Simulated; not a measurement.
Timings for C2H8FNSi: PBE, CCSD(T) and more

C2H8FNSi (SMILES C[SiH](F)CN) has 13 atoms, and is taken here as neutral and with spin multiplicity 1. A run at the CCSD(T)/def2-TZVPP level (278 basis functions) needed 5.3 min, on 4 threads of an Arm Neoverse V1. Every run below took under ten minutes.

Neighbour distances include: Si–F 1.61 Å, Si–C 1.85 to 1.87 Å, C–N 1.46 Å, Si–H 1.49 Å. Single points, computed with an electronic-structure code. Each run used 4 threads of an Arm Neoverse V1.

Method     Basis                       Energy (hartree)  Correlation energy (hartree)  HOMO–LUMO gap (eV)  Dipole (D)  Wall time  Notes
PBE-D4     def2-TZVPP (278 functions)  −524.87721        –                             5.31                1.80        3.3 s      also forces
r²SCAN-D4  def2-TZVPP (278 functions)  −525.15341        –                             6.16                1.80        6.5 s      also forces
PBE0-D4    def2-TZVPP (278 functions)  −524.92611        –                             7.66                –           3.9 s
ωB97M-V    def2-TZVPP (278 functions)  −525.18331        –                             11.61               1.79        15 s       also forces
ωB97X-V    def2-TZVPP (278 functions)  −525.18244        –                             12.11               –           10 s
B2PLYP     def2-TZVPP (278 functions)  −525.00635        –                             –                   –           7.0 s      9 frozen orbitals
MP2        def2-QZVPP (538 functions)  −524.43702        −1.01311                      –                   –           44 s       9 frozen orbitals
CCSD(T)    def2-TZVPP (278 functions)  −524.42359        −1.02038                      –                   –           5.3 min    9 frozen orbitals

With matching settings and hardware, r²SCAN-D4/def2-TZVPP took about 2.0 times as long as PBE-D4/def2-TZVPP, and ωB97M-V/def2-TZVPP about 4.4 times. No ratio to PBE-D4/def2-TZVPP is drawn for the other higher levels, since the runs differ in settings.

The CCSD(T)/def2-TZVPP run was launched with:
    dft run in.yaml --threads 4 --pin off --events-out ev --progress --plain --max-ram 10444MiB

Times are wall-clock times, each measured once on a host shared with other jobs, which makes it rough. The program was a development build of December 2026, and later builds may differ in speed. Unless noted, its times include a search for a lower state from other starts. Results belong to these settings; their convergence is not shown here.
